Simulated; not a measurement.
# Timings for Al49O72: PBE, HSE06 and more

The system is a supercell of composition Al49O72 with a charge of +2 per cell. A run at the HSE06 level (121 atoms, 1×1×1 k mesh) took 80 s, on one NVIDIA H100 GPU and 4 threads of an AMD EPYC 7R13 (Zen 3).

Cell: 121 atoms, edges of 9.548, 9.548 and 13.014 Å, angles of 90°, 90° and 120°, 8.49 Å³ per atom. Single points with forces, populations and analysis of states, computed with an electronic-structure code. Settings: spin-polarised. Each one ran with one NVIDIA H100 GPU and 4 threads of an AMD EPYC 7R13 (Zen 3).
- PBE (plane waves to 420 eV with PAW; 1×1×1 shifted mesh; symmetry off): 16 s; gap 0.03 eV, largest force 0.092 eV/Å, net moment 0.70 μB
- PBEsol (plane waves to 420 eV with PAW; 1×1×1 mesh): 13 s; no gap, largest force 0.148 eV/Å, net moment 0.11 μB
- r²SCAN (plane waves to 500 eV with PAW; 1×1×1 shifted mesh; symmetry off): 16 s; gap 0.06 eV, largest force 0.119 eV/Å, net moment 0.90 μB
- HSE06 (plane waves to 420 eV with PAW; 1×1×1 mesh): 80 s; gap 0.29 eV, largest force 0.309 eV/Å, net moment 1.00 μB

No ratio to PBE is drawn for r²SCAN or HSE06, since the runs differ in settings. HSE06 gives a gap of 0.29 eV where PBEsol gives none. At one k point in this cell, the results of HSE06 may be off.

The HSE06 run was launched with `dft run in.yaml --threads 4 --pin off --max-ram 61750MiB --runs-dir r --events-out ev --progress --plain --backend cuda --devices 0, --max-vram 37GiB`.

Each time is the wall time of a single run on a shared host, where other jobs can slow it. Other jobs may have used the GPU too. The times of the program are those of a development build of December 2026. With spin, its times can include a search for a lower state. Gaps lie between the cell's highest filled and lowest empty level on the k mesh. The 1×1×1 mesh is coarse, and a denser one would cost more. Results belong to these settings; their convergence is not shown here.
